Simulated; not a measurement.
# Timings for C2H10BN: r²SCAN, CCSD(T) and more

C2H10BN (SMILES CC[BH2-][NH3+]) has 14 atoms, and is taken here as neutral and with spin multiplicity 1. A run at the CCSD(T)/def2-SVP level (106 basis functions) finished in 7.2 s, on 2 threads of an Intel Xeon Platinum 8175M (Skylake). Every run below took under ten seconds.

Neighbour distances include: C–C 1.53 Å, B–N 1.66 Å, B–C 1.62 Å, N–H 1.02 Å. Single points, computed with an electronic-structure code. Each run used 2 threads of an Intel Xeon Platinum 8175M (Skylake).
- PBE0 (def2-TZVPD, 238 functions; also forces): 8.4 s; energy −161.69975 hartree, HOMO–LUMO gap 6.88 eV, dipole 4.77 D
- MP2 (def2-TZVPP, 264 functions; 4 frozen orbitals): 6.3 s; energy −161.47402 hartree, correlation energy −0.71729 hartree
- CCSD(T) (def2-SVP, 106 functions; 4 frozen orbitals): 7.2 s; energy −161.24273 hartree, correlation energy −0.66334 hartree

No ratio to PBE0/def2-TZVPD is drawn for MP2/def2-TZVPP or CCSD(T)/def2-SVP, since the runs differ in settings.

Another geometry was used too. Neighbour distances include: C–C 1.53 Å, B–N 1.66 Å, B–C 1.63 Å, N–H 1.01 Å. Single point, computed with an electronic-structure code. Settings: def2-SVP (106 functions); no search from other starts. r²SCAN-D4 took 2.2 s on 2 threads of an Intel Xeon Platinum 8175M (Skylake). Result: energy −161.61607 hartree.

The CCSD(T)/def2-SVP run was launched with `dft run input.yaml --threads 2 --pin off --max-ram 4350MiB --events-out events.jsonl --progress --plain --runs-dir runs`.

Each time is the wall time of a single run on a shared host, where other jobs can slow it. The program was a development build of December 2026, and later builds may differ in speed. Unless noted, its times include a search for a lower state from other starts. The results hold for the settings shown, and need not be converged.
